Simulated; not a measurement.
NiTeSe: results and run times by method

The system is a slab of composition NiTeSe. A run at the HSE06 level (3 atoms, 6×6×1 k mesh) finished in 3.5 min, on 4 threads of an Arm Neoverse V1.

Cell: 3 atoms, edges of 3.645, 3.645 and 29.956 Å, angles of 90°, 90° and 120°. Single points with bands on a path, computed with an electronic-structure code. Settings: no spin polarisation.

Method  Basis        k mesh   Gap (eV)  Largest force (eV/Å)  Wall time  Hardware                                            Notes
PBE     PAW, 420 eV  12×12×1  none      0.232                 10 s       4 threads, Arm Neoverse V1                          also forces and stress
r²SCAN  PAW, 500 eV  6×6×1    none      –                     6.0 s      1 × NVIDIA H100 + 2 threads, AMD EPYC 7R13 (Zen 3)  also Wannier functions
r²SCAN  PAW, 500 eV  12×12×1  none      0.000                 18 s       4 threads, Arm Neoverse V1                          also forces, stress and fields on a grid
HSE06   PAW, 420 eV  6×6×1    0.27      0.226                 3.5 min    4 threads, Arm Neoverse V1                          also forces and stress
PBE0    PAW, 420 eV  6×6×1    0.91      0.236                 3.3 min    4 threads, Arm Neoverse V1                          also forces and stress

No ratio to PBE is drawn for the higher levels, since the runs differ in hardware or settings.

Another structure of this composition, at the start: 3 atoms, edges of 3.681, 3.681 and 29.956 Å, angles of 90°, 90° and 120°. Relaxations of the atoms and part of the cell, run with an electronic-structure code. Settings: a 12×12×1 k mesh; no spin polarisation. Each one ran with 4 threads of an Arm Neoverse V1.

Method  Basis        Gap (eV)  Wall time
PBEsol  PAW, 420 eV  none      50 s
r²SCAN  PAW, 500 eV  none      73 s

No cost ratio is given, since the runs differ in settings.

The HSE06 run was launched with:
    dft run input.yaml --threads 4 --pin off --max-ram 5529MiB --backend cpu --events-out ev --progress --plain --runs-dir out

Times are wall-clock times, each measured once on a shared host, where other jobs can slow it. Other jobs may have used the GPU too. The program was a development build of December 2026, and later builds may differ in speed. Gaps lie between the cell's highest filled and lowest empty level on the k mesh. Results belong to these settings; their convergence is not shown here.
